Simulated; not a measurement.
# What HF and r²SCAN cost for CBrF3

CBrF3 has 5 atoms, and is taken here as neutral and with spin multiplicity 1. A run at the r²SCAN-D4/def2-SVP level (88 basis functions) finished in 7.8 s, on 1 thread of an AMD EPYC (Zen 3). Every run below took under ten seconds.

Neighbour distances: Br–F 2.00 Å, C–Br 1.73 Å, C–F 1.28 Å. Single points, run with an electronic-structure code. Each one ran with 1 thread of an AMD EPYC (Zen 3).
- r²SCAN-D4 (def2-SVP, 88 functions; no search from other starts): 7.8 s; energy −2910.77644 hartree
- HF (STO-3G, 38 functions): 1.8 s; energy −2875.62989 hartree

No cost ratio is given, since the runs differ in settings.

The r²SCAN-D4/def2-SVP run was launched with `dft run input.yaml --threads 1 --pin off --max-ram 2610MiB --events-out events.jsonl --progress --plain --runs-dir runs`.

Times are wall-clock times, each measured once on a host shared with other jobs, which makes it rough. The program was a development build of December 2026, and later builds may differ in speed. Unless noted, its times include a search for a lower state from other starts. Results belong to these settings; their convergence is not shown here.
